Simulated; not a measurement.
# The cost of calculations on Ti4S4

Ti4S4 has 8 atoms, and is taken here with a charge of −1 and with spin multiplicity 4, which need not be its ground state. A run at the PBE0-D4/def2-SVP level (196 basis functions) finished in 43 s, on 4 threads of an Arm Neoverse V2, building on an earlier run.

Neighbour distances: Ti–Ti 2.46 to 2.73 Å, Ti–S 2.41 to 2.46 Å. Single points, run with an electronic-structure code. Settings: unrestricted; no search from other starts. Hardware for each run: 4 threads of an Arm Neoverse V2.

| Method | Basis | Energy (hartree) | Wall time | Notes |
| --- | --- | --- | --- | --- |
| PBE-D4 | def2-SVP (196 functions) | −4988.61719 | 21 s | started from an earlier run |
| r²SCAN-D4 | def2-SVP (196 functions) | −4989.94832 | 2.1 min | started from an earlier run |
| HF | STO-3G (108 functions) | −4932.06956 | 7.5 s |  |
| PBE0-D4 | def2-SVP (196 functions) | −4988.76622 | 43 s | started from an earlier run |
| r²SCAN0-D4 | def2-SVP (196 functions) | −4989.78696 | 3.1 min | started from an earlier run |
| ωB97X-V | def2-SVP (196 functions) | −4989.32131 | 2.6 min | started from an earlier run |

No ratio to PBE-D4/def2-SVP is drawn for the higher levels, because of a start from an earlier run. The highest filled level lies above zero in at least one run, where the extra charge is then held only by the finite basis. ⟨S²⟩ of the unrestricted determinant reaches 5.79, against 3.75 for a pure spin state.

The PBE0-D4/def2-SVP run was launched with `dft run in.yaml --threads 4 --pin off --events-out ev --progress --plain --max-ram 6963MiB`.

Each time is the wall time of a single run on a shared host, where other jobs can slow it. The times of the program are those of a development build of December 2026. Results belong to these settings; their convergence is not shown here.
